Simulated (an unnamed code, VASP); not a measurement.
# The cost of calculations on Mg24H50

The system is a supercell of composition Mg24H50.

Starting cell: 74 atoms, edges of 9.124, 9.124 and 9.062 Å, angles of 90°, 10.19 Å³ per atom. Relaxations of the atoms, run with the unnamed code. Further output: field gradients. Settings: a 2×2×2 shifted k mesh; no spin polarisation; symmetry off. Each one ran with 8 threads of an Arm Neoverse V1.
- PBE (plane waves to 420 eV with PAW): 87 s; gap 3.62 eV
- r²SCAN (plane waves to 500 eV with PAW): 3.7 min; gap 4.19 eV

No ratio is drawn from the two times, since the runs differ in settings.

The cell is the same as at the start above. Single point with forces and stress, computed with VASP 6.6.1. Settings: plane waves to 520 eV with PAW (H, Mg); a 1×1×1 k mesh; no spin polarisation; symmetry off; HSE06 (PRECFOCK = Fast). Result: gap 5.21 eV, pressure −1.2 GPa, largest force 1.606 eV/Å.

The forces show that the atoms are well away from equilibrium. HSE06 includes a first step with PBE.

Each step of the HSE06 run was launched with `mpirun -np 1 vasp_gam > vasp.out`.

Times are wall-clock times, each measured once on a host shared with other jobs, which makes it rough. The unnamed code was a development build of December 2026, and later builds may differ in speed. Gaps lie between the cell's highest filled and lowest empty level on the k mesh. Results belong to these settings; their convergence is not shown here.
